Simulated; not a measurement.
RbIn3 at 2 levels of theory: results, times and hardware

The system is a crystal of composition RbIn3. A run at the r²SCAN level (8 atoms, 6×6×6 k mesh) needed 1.8 min, on 1 thread of an Arm Neoverse V2. Every run below took under five minutes.

Starting cell: 8 atoms, space group P6_322, edges of 8.834, 8.834 and 4.935 Å, angles of 90°, 90° and 120°, 41.69 Å³ per atom. Relaxation of cell and atoms, computed with an electronic-structure code. Settings: plane waves to 420 eV with PAW; a 6×6×6 k mesh; no spin polarisation. PBE took 4.5 min on 1 thread of an Arm Neoverse V2. Result: relaxed volume 43.08 Å³/atom, no gap.

Another cell: 8 atoms, space group P6_322, edges of 8.921, 8.921 and 5.000 Å, angles of 90°, 90° and 120°, 43.08 Å³ per atom. Single point with forces and stress, computed with an electronic-structure code. Settings: plane waves to 500 eV with PAW; a 6×6×6 k mesh; no spin polarisation. r²SCAN took 1.8 min on 1 thread of an Arm Neoverse V2. Result: no gap, pressure −0.8 GPa, largest force 0.169 eV/Å.

The r²SCAN run was launched with:
    dft run input.yaml --threads 1 --pin off --max-ram 2560MiB --backend cpu --events-out ev --progress --plain --runs-dir out

Each time is the wall time of a single run on a host shared with other jobs, which makes it rough. The program was a development build of December 2026, and later builds may differ in speed. The results hold for the settings shown, and need not be converged.
